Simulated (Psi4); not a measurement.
# BNH3F at 4 levels of theory: results, times and hardware

BNH3F has 6 atoms, and is taken here with a charge of +1 and with spin multiplicity 2. A run at the MP3/aug-cc-pCVDZ level (108 basis functions) took 10 s in Psi4, on 1 thread of an Intel Xeon 6975P-C (Granite Rapids). Every run below took under five minutes.

Neighbour distances: B–F 1.34 Å, B–N 1.39 Å, N–H 1.00 to 1.01 Å, B–H 1.20 Å. Single points, computed with Psi4 1.11. Settings: unrestricted.
- HF (3-21G, 33 functions): 2.2 s on 1 thread of an Intel Xeon Platinum 8259CL (Cascade Lake); energy −179.08993 hartree
- B3LYP (6-31G*, 51 functions; Cartesian functions; also forces): 25 s on 1 thread of an Intel Xeon Platinum 8259CL (Cascade Lake); energy −180.94071 hartree
- HSE06 (def2-TZVP, 111 functions): 84 s on 1 thread of an Intel Xeon Platinum 8259CL (Cascade Lake); energy −180.83598 hartree
- MP3 (aug-cc-pCVDZ, 108 functions; 3 frozen orbitals; density fitting; density fitting for correlation): 10 s on 1 thread of an Intel Xeon 6975P-C (Granite Rapids); energy −180.45659 hartree, correlation energy −0.47275 hartree

No ratio to HF/3-21G is drawn for B3LYP/6-31G*, HSE06/def2-TZVP or MP3/aug-cc-pCVDZ, since the runs differ in hardware or settings.

The MP3/aug-cc-pCVDZ run was launched with `python bfh3n_ase.py`.

Times are wall-clock times, each measured once on a host shared with other jobs, which makes it rough. The results hold for the settings shown, and need not be converged.
